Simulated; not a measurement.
# What PBE and CCSD(T) cost for CH2GaS

CH2GaS has 5 atoms, and is taken here with a charge of +1 and with spin multiplicity 1. A run at the CCSD(T)/def2-TZVPP level (149 basis functions) took 11 s, on 2 threads of an Arm Neoverse V2. Every run below took under a minute.

Neighbour distances: Ga–C 2.10 Å, C–S 1.49 Å, Ga–H 1.54 Å. Single points, run with an electronic-structure code. Settings: def2-TZVPP (149 functions). Hardware for each run: 2 threads of an Arm Neoverse V2.
- PBE-D4: 1.6 s; energy −2361.52981 hartree
- r²SCAN-D4: 3.7 s; energy −2361.97681 hartree
- B3LYP-D4: 2.9 s; energy −2362.11614 hartree
- PBE0-D4: 2.1 s; energy −2361.59701 hartree, HOMO–LUMO gap 5.50 eV
- ωB97M-V: 8.0 s; energy −2361.90144 hartree
- CCSD(T) (15 frozen orbitals): 11 s; energy −2360.10254 hartree, correlation energy −0.57257 hartree

With matching settings and hardware, r²SCAN-D4 took about 2.4 times as long as PBE-D4, ωB97M-V about 5.1 times and CCSD(T) about 6.7 times.

The CCSD(T) run was launched with `dft run in.yaml --threads 2 --pin off --events-out ev --progress --plain --max-ram 4352MiB`.

Each time is the wall time of a single run on a shared host, where other jobs can slow it. The times of the program are those of a development build of December 2026. Unless noted, its times include a search for a lower state from other starts. Results belong to these settings; their convergence is not shown here.
